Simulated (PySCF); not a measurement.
Timings for C8H10: BLYP and PBE0

C8H10 (SMILES C=CC=C1CC1C=C) has 18 atoms, and is taken here as neutral and with spin multiplicity 1. A TDDFT calculation at the PBE0/def2-SVPD level (240 basis functions) took 43 s in PySCF, on 1 thread of an Arm Neoverse V2. Every run below took under a minute.

Neighbour distances: C–C 1.32 to 1.53 Å, C–H 1.08 to 1.09 Å. TDDFT calculations with polarisability, run with PySCF 2.14.0 (with in-house routines). Settings: density fitting. Each one ran with 1 thread of an Arm Neoverse V2.

Method  Basis                      Lowest singlet excitation (eV)  HOMO–LUMO gap (eV)  Wall time  Notes
BLYP    6-31G-J (136 functions)    4.43                            4.00                16 s       6 singlets and 2 triplets; Tamm–Dancoff; continuum solvent, chloroform
PBE0    def2-SVPD (240 functions)  5.14                            5.77                43 s       6 singlets and 2 triplets

No cost ratio is given, since the runs differ in settings.

Times are wall-clock times, each measured once on a host shared with other jobs, which makes it rough. Results belong to these settings; their convergence is not shown here.
